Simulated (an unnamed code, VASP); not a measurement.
How long does HSE06 take for B17N18H?

The system is a supercell of composition B17N18H with a charge of −2 per cell. A run at the HSE06 level (36 atoms, 1×1×1 shifted k mesh) needed 5.3 s in the unnamed code, on 8 threads of an AMD EPYC 9R45 (Zen 5), building on an earlier run.

Cell: 36 atoms, edges of 7.465, 7.465 and 6.495 Å, angles of 90°, 90° and 120°, 8.71 Å³ per atom. Single points with forces, run with the unnamed code. Settings: a 1×1×1 shifted k mesh; no spin polarisation. Each run used 8 threads of an AMD EPYC 9R45 (Zen 5).

Method  Basis                         Gap (eV)  Largest force (eV/Å)  Wall time  Notes
PBE     PAW (an earlier set), 550 eV  3.64      0.009                 1.1 s
r²SCAN  PAW (an earlier set), 500 eV  4.17      0.232                 1.4 s
HSE06   PAW (an earlier set), 420 eV  5.10      0.357                 5.3 s      started from an earlier run; also populations and analysis of states

No ratio to PBE is drawn for r²SCAN or HSE06, since the runs differ in settings.

The cell is the same as above. Single points with forces and stress, computed with VASP 6.6.1. Settings: a 1×1×1 shifted k mesh; no spin polarisation; symmetry off.

Method  Basis                  Largest force (eV/Å)  Notes
PBE     PAW (B, H, N), 520 eV  0.028
r²SCAN  PAW (B, H, N), 580 eV  0.202
HSE06   PAW (B, H, N), 520 eV  0.311                 PRECFOCK = Fast; also fields on a grid

The HSE06 (unnamed code) run was launched with:
    dft run input.yaml --threads 8 --pin off --max-ram 18841MiB --backend cpu --events-out ev --progress --plain --runs-dir out

Each time is the wall time of a single run on a host shared with other jobs, which makes it rough. The times of the unnamed code are those of a development build of December 2026. Gaps lie between the cell's highest filled and lowest empty level on the k mesh. The 1×1×1 mesh is coarse, and a denser one would cost more. Results belong to these settings; their convergence is not shown here.
